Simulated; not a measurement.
# NbTe7: results and run times by method

The system is a crystal of composition NbTe7. A run at the r²SCAN level (8 atoms, 12×12×2 k mesh) finished in 2.6 min, on 1 thread of an Intel Xeon at 2.5 GHz (Skylake/Cascade Lake).

Cell: 8 atoms, space group P-6m2, edges of 3.891, 3.891 and 18.338 Å, angles of 90°, 90° and 120°, 30.06 Å³ per atom. Single points with forces and stress, computed with an electronic-structure code. Settings: no spin polarisation. Each run used 1 thread of an Intel Xeon at 2.5 GHz (Skylake/Cascade Lake).

| Method | Basis | k mesh | Gap (eV) | Pressure (GPa) | Largest force (eV/Å) | Wall time |
| --- | --- | --- | --- | --- | --- | --- |
| PBE | PAW, 420 eV | 6×6×2 | none | 0.1 | 0.057 | 28 s |
| r²SCAN | PAW, 500 eV | 12×12×2 | none | −0.3 | 0.178 | 2.6 min |

No ratio is drawn from the two times, since the runs differ in settings.

The r²SCAN run was launched with `dft run input.yaml --threads 1 --pin off --max-ram 2560MiB --backend cpu --events-out ev --progress --plain --runs-dir out`.

Each time is the wall time of a single run on a shared host, where other jobs can slow it. The program was a development build of December 2026, and later builds may differ in speed. The results hold for the settings shown, and need not be converged.
